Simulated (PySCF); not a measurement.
# The cost of calculations on C5H13GaN2O

C5H13GaN2O (SMILES CC[NH][GaH2-][O+](C)CC#N) has 22 atoms, and is taken here as neutral and with spin multiplicity 1. A run at the B3LYP/def2-SVP level (209 basis functions) finished in 17 s in PySCF, on 1 thread of an AMD EPYC 7B13 (Zen 3).

Neighbour distances include: Ga–O 2.13 Å, Ga–N 1.86 Å, C–O 1.42 Å, C–N 1.14 to 1.46 Å. Single points, run with PySCF 2.14.0 (with in-house routines). Settings: density fitting. Each one ran with 1 thread of an AMD EPYC 7B13 (Zen 3).
- r²SCAN (pcseg-1, 204 functions): 46 s; energy −2307.36507 hartree, HOMO–LUMO gap 3.98 eV, dipole 2.11 D
- B3LYP (def2-SVP, 209 functions): 17 s; energy −2307.42222 hartree, HOMO–LUMO gap 5.44 eV, dipole 2.03 D

No ratio is drawn from the two times, since the runs differ in settings.

Each time is the wall time of a single run on a shared host, where other jobs can slow it. The results hold for the settings shown, and need not be converged.
